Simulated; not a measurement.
# Timings for Mg2H3: PBE, CCSD(T) and more

Mg2H3 has 5 atoms, and is taken here with a charge of −1 and with spin multiplicity 1. A run at the CCSD(T)/def2-TZVPPD level (121 basis functions) took 6.0 s, on 4 threads of an Arm Neoverse V1, building on an earlier run. Every run below took under ten seconds.

Neighbour distances: Mg–H 1.78 to 1.85 Å. No bond of normal length joins Mg and MgH3, which come within 2.16 Å. Single points, run with an electronic-structure code. Settings: no search from other starts; started from an earlier run. Each run used 4 threads of an Arm Neoverse V1.

| Method | Basis | Energy (hartree) | Correlation energy (hartree) | HOMO–LUMO gap (eV) | Wall time | Notes |
| --- | --- | --- | --- | --- | --- | --- |
| PBE-D4 | def2-TZVPD (97 functions) | −401.69484 | – | 1.95 | 0.50 s |  |
| r²SCAN-D4 | def2-TZVPD (97 functions) | −401.88550 | – | 2.23 | 1.2 s |  |
| HF | def2-TZVPD (97 functions) | −400.93764 | – | 5.81 | 0.25 s |  |
| HSE06-D4 | def2-TZVPD (97 functions) | −401.72173 | – | 2.41 | 0.65 s |  |
| r²SCAN0-D4 | def2-TZVPD (97 functions) | −401.87581 | – | 3.27 | 1.2 s |  |
| ωB97M-V | def2-TZVPD (97 functions) | −401.90759 | – | 5.52 | 2.2 s |  |
| MP2 | def2-TZVPD (97 functions) | −401.36676 | −0.42911 | – | 0.40 s | 2 frozen orbitals |
| RPA@PBE | def2-TZVPD (97 functions) | −401.65097 | −0.73169 | – | 0.90 s | 2 frozen orbitals |
| CCSD(T) | def2-TZVPPD (121 functions) | −401.42585 | −0.48770 | – | 6.0 s | 2 frozen orbitals |

No ratio to PBE-D4/def2-TZVPD is drawn for the higher levels, because of different settings or a start from an earlier run.

The CCSD(T)/def2-TZVPPD run was launched with `dft run in.yaml --threads 4 --pin off --events-out ev --progress --plain --max-ram 3916MiB`.

Times are wall-clock times, each measured once on a shared host, where other jobs can slow it. The times of the program are those of a development build of December 2026. Results belong to these settings; their convergence is not shown here.
